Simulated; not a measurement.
How long does CCSD(T) take for VH2O4?

VH2O4 has 7 atoms, and is taken here as neutral and with spin multiplicity 2. A run at the CCSD(T)/def2-SVPD level (142 basis functions) finished in 3.1 min, on 4 threads of an Arm Neoverse V1, building on an earlier run. Every run below took under five minutes.

Neighbour distances: V–O 1.63 to 1.87 Å, O–H 0.97 Å. Single points, computed with an electronic-structure code. Settings: unrestricted; no search from other starts; started from an earlier run. Hardware for each run: 4 threads of an Arm Neoverse V1.

Method     Basis                       Energy (hartree)  Correlation energy (hartree)  Wall time  Notes
PBE-D4     def2-TZVPD (226 functions)  −1245.84287       –                             6.0 s
r²SCAN-D4  def2-TZVPD (226 functions)  −1246.17850       –                             10 s
PBE0-D4    def2-TZVPD (226 functions)  −1245.77282       –                             10 s
CCSD(T)    def2-SVPD (142 functions)   −1244.36264       −1.24697                      3.1 min    9 frozen orbitals

No ratio to PBE-D4/def2-TZVPD is drawn for r²SCAN-D4/def2-TZVPD, PBE0-D4/def2-TZVPD or CCSD(T)/def2-SVPD, because of different settings or a start from an earlier run. ⟨S²⟩ of the unrestricted determinant reaches 1.55, against 0.75 for a pure spin state. The T1 diagnostic reaches 0.082, so coupled cluster is less dependable here than usual.

The CCSD(T)/def2-SVPD run was launched with:
    dft run in.yaml --threads 4 --pin off --events-out ev --progress --plain --max-ram 3916MiB

Each time is the wall time of a single run on a host shared with other jobs, which makes it rough. The times of the program are those of a development build of December 2026. Results belong to these settings; their convergence is not shown here.
